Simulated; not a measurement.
# The cost of calculations on C4H7F

C4H7F has 12 atoms, and is taken here with a charge of −1 and with spin multiplicity 2. A run at the B97M-V/6-31++G** level (132 basis functions) needed 15 s, on 4 threads of an Intel Xeon Platinum 8375C (Ice Lake). Every run below took under a minute.

Neighbour distances: C–F 1.39 Å, C–C 1.32 to 1.51 Å, C–H 1.08 to 1.10 Å. Single point with forces, computed with an electronic-structure code. Settings: 6-31++G** (132 functions); restricted open-shell. B97M-V took 15 s on 4 threads of an Intel Xeon Platinum 8375C (Ice Lake). Result: energy −256.42117 hartree.

Another geometry was used too. Neighbour distances: C–C 1.50 to 1.68 Å, C–H 0.39 to 1.24 Å. No bond of normal length joins C4H7 and F, which come within 1.79 Å. The geometry need not be a minimum. Single point, computed with an electronic-structure code. Settings: 6-31G (59 functions); unrestricted. PBE took 3.1 s on 4 threads of an Intel Xeon Platinum 8375C (Ice Lake). Result: energy −253.75358 hartree.

The B97M-V/6-31++G** run was launched with `dft run in.yaml --threads 4 --pin off --events-out ev --progress --plain --max-ram 10444MiB`.

Each time is the wall time of a single run on a shared host, where other jobs can slow it. The times of the program are those of a development build of December 2026. Unless noted, its times include a search for a lower state from other starts. The results hold for the settings shown, and need not be converged.
